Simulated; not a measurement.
# NaSi47C47: results and run times by method

The system is a supercell of composition NaSi47C47 with a charge of +2 per cell. A run at the HSE06 level (95 atoms, 1×1×1 shifted k mesh) needed 63 s, on one NVIDIA H100 GPU and 5 threads of an AMD EPYC 7R13 (Zen 3), building on an earlier run. Every run below took under five minutes.

Cell: 95 atoms, edges of 10.718, 10.718 and 10.129 Å, angles of 90°, 90° and 120°, 10.61 Å³ per atom. Single points with forces, computed with an electronic-structure code. Settings: a 1×1×1 shifted k mesh; spin-polarised; total moment held. Each one ran with one NVIDIA H100 GPU and 5 threads of an AMD EPYC 7R13 (Zen 3).

| Method | Basis | Gap (eV) | Largest force (eV/Å) | Net moment (μB) | Wall time | Notes |
| --- | --- | --- | --- | --- | --- | --- |
| PBE | PAW (an earlier set), 420 eV | 0.54 | 0.029 | 1.00 | 19 s | started from an earlier run |
| r²SCAN | PAW (an earlier set), 500 eV | 0.94 | 0.286 | 1.00 | 29 s |  |
| HSE06 | PAW (an earlier set), 420 eV | – | 0.338 | – | 63 s | started from an earlier run; also populations, field gradients and analysis of states |

No ratio to PBE is drawn for r²SCAN or HSE06, since the runs differ in settings. At one k point in this cell, the results of HSE06 may be off. A busy host probably lengthened the runs of PBE and r²SCAN.

Times are wall-clock times, each measured once on a host shared with other jobs, which makes it rough. Other jobs may have used the GPU too. The program was a development build of December 2026, and later builds may differ in speed. With spin, its times can include a search for a lower state. Gaps lie between the cell's highest filled and lowest empty level on the k mesh. Results belong to these settings; their convergence is not shown here.
